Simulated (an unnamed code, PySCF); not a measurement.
# How long does CCSDT(Q) take for AsF2?

AsF2 has 3 atoms, and is taken here with a charge of +1 and with spin multiplicity 1. A run at the CCSDT(Q)/cc-pVTZ level (103 basis functions) finished in 14 s in the unnamed code, on one NVIDIA H100 GPU and 2 threads of an AMD EPYC 7R13 (Zen 3).

Neighbour distances: As–F 1.73 Å. Single points, computed with the unnamed code.

| Method | Basis | Energy (hartree) | Correlation energy (hartree) | HOMO–LUMO gap (eV) | Wall time | Hardware | Notes |
| --- | --- | --- | --- | --- | --- | --- | --- |
| PBE | cc-pVDZ (55 functions) | −2434.70487 | – | 4.17 | 0.69 s | 1 thread, Arm Neoverse V2 |  |
| r²SCAN | cc-pVDZ (55 functions) | −2435.11959 | – | – | 2.1 s | 1 thread, Arm Neoverse V2 | also forces |
| HF | cc-pVDZ (55 functions) | −2432.72995 | – | 13.50 | 0.48 s | 1 thread, Arm Neoverse V2 |  |
| B3LYP | cc-pVDZ (55 functions) | −2435.25130 | – | – | 1.2 s | 1 thread, Arm Neoverse V2 |  |
| r²SCANh | cc-pVDZ (55 functions) | −2435.09744 | – | – | 2.4 s | 1 thread, Arm Neoverse V2 |  |
| ωB97X-V | cc-pVDZ (55 functions) | −2434.93382 | – | – | 3.9 s | 1 thread, Arm Neoverse V2 |  |
| B2PLYP | cc-pVDZ (55 functions) | −2434.65867 | – | – | 1.8 s | 1 thread, Arm Neoverse V2 | 16 frozen orbitals |
| RPA@PBE | cc-pVDZ (55 functions) | −2433.40056 | −0.72860 | – | 2.2 s | 1 thread, Arm Neoverse V2 | 16 frozen orbitals |
| SC-NEVPT2(2,6) | cc-pVDZ (55 functions) | −2433.20222 | – | – | 6.0 s | 1 thread, Arm Neoverse V2 | frozen core; density fitting; also forces |
| CCSD(T) | cc-pVDZ (55 functions) | −2433.23109 | −0.50113 | – | 2.4 s | 1 thread, Arm Neoverse V2 | 16 frozen orbitals; also forces |
| CCSD(T) | def2-QZVPP (203 functions) | −2433.61826 | −0.70111 | – | 26 s | 1 thread, Arm Neoverse V1 | 16 frozen orbitals |
| BCCD(T) | cc-pVDZ (55 functions) | −2433.23181 | −0.50186 | – | 1.0 s | 1 thread, Arm Neoverse V2 | 16 frozen orbitals |
| CCSDT(Q) | cc-pVDZ (55 functions) | −2433.23403 | −0.50406 | – | 16 s | 1 thread, Arm Neoverse V2 | 16 frozen orbitals |
| CCSDT(Q) | cc-pVTZ (103 functions) | −2433.54174 | −0.65286 | – | 14 s | 1 × NVIDIA H100 + 2 threads, AMD EPYC 7R13 (Zen 3) | 16 frozen orbitals |

With matching settings and hardware, RPA@PBE/cc-pVDZ took about 1.8 times as long as B3LYP/cc-pVDZ, BCCD(T)/cc-pVDZ about 0.85 times and CCSDT(Q)/cc-pVDZ about 13 times. A ratio under one can come from fewer iterations or a quieter host. No ratio to B3LYP/cc-pVDZ is drawn for some of the others, since the runs differ in hardware or settings. CCSDT(Q)/cc-pVDZ lies 2.94 millihartree below CCSD(T)/cc-pVDZ.

Another geometry was used too. Neighbour distances: As–F 1.66 Å. Single points, computed with PySCF 2.14.0. Settings: def2-TZVPP (110 functions); density fitting.

| Method | Energy (hartree) | Correlation energy (hartree) | HOMO–LUMO gap (eV) | Notes |
| --- | --- | --- | --- | --- |
| PBE-D4 | −2434.83100 | – | 4.53 |  |
| r²SCAN-D4 | −2435.25105 | – | 4.92 |  |
| PBE0-D4 | −2434.87911 | – | 6.90 |  |
| PBE-QIDH | −2434.48319 | – | – | 16 frozen orbitals |
| MP2 | −2433.60988 | −0.73469 | – | 11 frozen orbitals |
| CCSD(T) | −2433.63248 | −0.75728 | – | 11 frozen orbitals |

No ratio to PBE-D4 is drawn for the higher levels, because of different hardware or possibly different loads on the hosts. MP2 gives 97 % of the correlation energy of CCSD(T). A busy host probably lengthened the runs of r²SCAN-D4 and PBE0-D4.

The CCSDT(Q)/cc-pVTZ run was launched with `dft run in.yaml --threads 2 --pin off --events-out ev --progress --plain --max-ram 24576MiB --backend cuda --devices 0, --max-vram 18GiB`.

Each time is the wall time of a single run on a shared host, where other jobs can slow it. Other jobs may have used the GPU too. The times of the unnamed code are those of a development build of December 2026. Unless noted, its times include a search for a lower state from other starts. Results belong to these settings; their convergence is not shown here.
